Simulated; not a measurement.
# How long does r²SCAN take for Mg3Y?

The system is a crystal of composition Mg3Y. A relaxation of cell and atoms at the r²SCAN level (4 atoms, 12×12×12 k mesh) took 50 s, on 1 thread of an Arm Neoverse V2. Every run below took under a minute.

Starting cell: 4 atoms, space group Fm-3m, edges of 5.162 Å, angles of 60°, 24.31 Å³ per atom. Relaxations of cell and atoms, run with an electronic-structure code. Settings: a 12×12×12 k mesh; no spin polarisation. Each one ran with 1 thread of an Arm Neoverse V2.
- PBE (plane waves to 420 eV with PAW): 24 s; relaxed volume 24.56 Å³/atom, no gap
- r²SCAN (plane waves to 500 eV with PAW): 50 s; relaxed volume 24.46 Å³/atom, no gap

No ratio is drawn from the two times, since the runs differ in settings.

The r²SCAN run was launched with `dft run input.yaml --threads 1 --pin off --max-ram 3072MiB --backend cpu --events-out ev --progress --plain --runs-dir out`.

Each time is the wall time of a single run on a host shared with other jobs, which makes it rough. The program was a development build of December 2026, and later builds may differ in speed. Results belong to these settings; their convergence is not shown here.
